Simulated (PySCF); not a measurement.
# The cost of calculations on C3H6S

C3H6S has 10 atoms, and is taken here with a charge of +1 and with spin multiplicity 2. A run at the PBE0-D3(BJ)/def2-TZVPD level (211 basis functions) finished in 13 s in PySCF, on 1 thread of an AMD EPYC 7B13 (Zen 3). Every run below took under a minute.

Neighbour distances: C–S 1.63 Å, C–C 1.50 Å, C–H 1.10 Å. Single point, run with PySCF 2.14.0 (with in-house routines). Settings: def2-TZVPD (211 functions); unrestricted; density fitting. PBE0-D3(BJ) took 13 s on 1 thread of an AMD EPYC 7B13 (Zen 3). Result: energy −515.57200 hartree.

Another geometry was used too. Neighbour distances: C–S 1.63 Å, C–C 1.48 Å, C–H 1.10 to 1.11 Å. Single point, computed with PySCF 2.14.0 (with in-house routines). Settings: def2-TZVPD (211 functions); unrestricted; density fitting. ωB97X-D3(BJ) took 20 s on 1 thread of an Arm Neoverse V1. Result: energy −515.92607 hartree.

Each time is the wall time of a single run on a host shared with other jobs, which makes it rough. The results hold for the settings shown, and need not be converged.
